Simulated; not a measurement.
# SnGe6 at 2 levels of theory: results, times and hardware

SnGe6 has 7 atoms, and is taken here with a charge of −1 and with spin multiplicity 2. A run at the LC-ωPBE/def2-SVP level (218 basis functions) finished in 59 s, on 4 threads of an Arm Neoverse V1, building on an earlier run. Every run below took under a minute.

Neighbour distances: Sn–Ge 2.87 to 2.88 Å, Ge–Ge 2.65 to 2.79 Å. Single points, run with an electronic-structure code. Settings: def2-SVP (218 functions); unrestricted; no search from other starts; core potential. Each one ran with 4 threads of an Arm Neoverse V1.

| Method | Energy (hartree) | Wall time | Notes |
| --- | --- | --- | --- |
| PBE-D4 | −12673.19792 | 12 s |  |
| LC-ωPBE | −12673.28701 | 59 s | started from an earlier run |

No cost ratio is given, since the runs differ in settings. The highest filled level lies above zero in at least one run, where the extra charge is then held only by the finite basis.

The LC-ωPBE run was launched with `dft run in.yaml --threads 4 --pin off --events-out ev --progress --plain --max-ram 4787MiB`.

Each time is the wall time of a single run on a shared host, where other jobs can slow it. The program was a development build of December 2026, and later builds may differ in speed. Results belong to these settings; their convergence is not shown here.
